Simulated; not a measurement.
# The cost of calculations on CH9ClOSi3

CH9ClOSi3 (SMILES CO[SiH2][SiH2][SiH2]Cl) has 15 atoms, and is taken here as neutral and with spin multiplicity 1. A run at the CCSD(T)/def2-SVP level (145 basis functions) finished in 60 s, on 2 threads of an Intel Xeon at 2.5 GHz (Skylake/Cascade Lake). Every run below took under five minutes.

Neighbour distances include: Si–Cl 2.10 Å, Si–Si 2.35 Å, Si–O 1.69 Å, C–O 1.42 Å. Single points, run with an electronic-structure code. Each one ran with 2 threads of an Intel Xeon at 2.5 GHz (Skylake/Cascade Lake).

| Method | Basis | Energy (hartree) | Correlation energy (hartree) | Wall time | Notes |
| --- | --- | --- | --- | --- | --- |
| MP2 | def2-TZVPP (356 functions) | −1445.40939 | −0.97256 | 43 s | 22 frozen orbitals |
| CCSD(T) | def2-SVP (145 functions) | −1444.69373 | −0.86346 | 60 s | 22 frozen orbitals |

No ratio is drawn from the two times, since the runs differ in settings.

Another geometry was used too. Neighbour distances include: Si–Cl 2.04 Å, Si–Si 2.30 to 2.32 Å, Si–O 1.63 Å, C–O 1.39 Å. Single point, computed with an electronic-structure code. Settings: def2-SVP (145 functions); no search from other starts. r²SCAN-D4 took 6.6 s on 2 threads of an Intel Xeon at 2.5 GHz (Skylake/Cascade Lake). Result: energy −1446.79944 hartree, HOMO–LUMO gap 5.68 eV.

The CCSD(T)/def2-SVP run was launched with `dft run input.yaml --threads 2 --pin off --max-ram 5220MiB --events-out events.jsonl --progress --plain --runs-dir runs`.

Each time is the wall time of a single run on a shared host, where other jobs can slow it. The times of the program are those of a development build of December 2026. Unless noted, its times include a search for a lower state from other starts. The results hold for the settings shown, and need not be converged.
